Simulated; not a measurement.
Timings for CAlKO: HF and r²SCAN

CAlKO has 4 atoms, and is taken here with a charge of +1 and with spin multiplicity 2. A run at the r²SCAN-D4/def2-SVP level (70 basis functions) needed 6.9 s, on 1 thread of an Arm Neoverse V1. Every run below took under ten seconds.

Neighbour distances: K–O 2.26 Å, K–C 3.13 Å, Al–C 2.00 Å, C–O 1.19 Å. Single points, run with an electronic-structure code. Settings: unrestricted. Hardware for each run: 1 thread of an Arm Neoverse V1.

Method     Basis                    Energy (hartree)  Wall time  Notes
r²SCAN-D4  def2-SVP (70 functions)  −955.08324        6.9 s      no search from other starts
HF         STO-3G (32 functions)    −943.23387        0.80 s

No ratio is drawn from the two times, since the runs differ in settings.

The r²SCAN-D4/def2-SVP run was launched with:
    dft run input.yaml --threads 1 --pin off --max-ram 2610MiB --events-out events.jsonl --progress --plain --runs-dir runs

Each time is the wall time of a single run on a host shared with other jobs, which makes it rough. The program was a development build of December 2026, and later builds may differ in speed. Unless noted, its times include a search for a lower state from other starts. The results hold for the settings shown, and need not be converged.
